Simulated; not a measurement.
The cost of calculations on Ge2F3

Ge2F3 has 5 atoms, and is taken here as neutral and with spin multiplicity 2. A run at the CCSD(T)/def2-SVP level (106 basis functions) finished in 37 s, on 4 threads of an Arm Neoverse V1, building on an earlier run.

Neighbour distances: Ge–Ge 2.71 Å, Ge–F 1.76 to 1.99 Å. Single points, run with an electronic-structure code. Settings: unrestricted; no search from other starts. Each one ran with 4 threads of an Arm Neoverse V1.

Method      Basis                      Energy (hartree)  Correlation energy (hartree)  Dipole (D)  Wall time  Notes
PBE-D4      def2-TZVP (189 functions)  −4452.89003       –                             –           3.3 s      started from an earlier run
r²SCAN-D4   def2-TZVP (189 functions)  −4453.64485       –                             –           8.0 s      started from an earlier run
HF          STO-3G (51 functions)      −4397.59823       –                             –           0.40 s
PBE0-D4     def2-TZVP (189 functions)  −4452.97418       –                             1.19        7.5 s      started from an earlier run; also forces
r²SCANh-D4  def2-TZVP (189 functions)  −4453.60792       –                             –           11 s       started from an earlier run
PBE-QIDH    def2-TZVP (189 functions)  −4452.26488       –                             –           8.5 s      21 frozen orbitals; started from an earlier run
MP2         def2-TZVP (189 functions)  −4450.48531       −1.19817                      –           5.5 s      21 frozen orbitals; started from an earlier run
RPA@PBE     def2-TZVP (189 functions)  −4450.98017       −1.80035                      –           6.5 s      21 frozen orbitals; started from an earlier run
CCSD(T)     def2-SVP (106 functions)   −4449.35822       −0.99130                      –           37 s       21 frozen orbitals; started from an earlier run

No ratio to PBE-D4/def2-TZVP is drawn for the higher levels, because of different settings or a start from an earlier run.

The CCSD(T)/def2-SVP run was launched with:
    dft run in.yaml --threads 4 --pin off --events-out ev --progress --plain --max-ram 4787MiB

Times are wall-clock times, each measured once on a host shared with other jobs, which makes it rough. The times of the program are those of a development build of December 2026. Results belong to these settings; their convergence is not shown here.
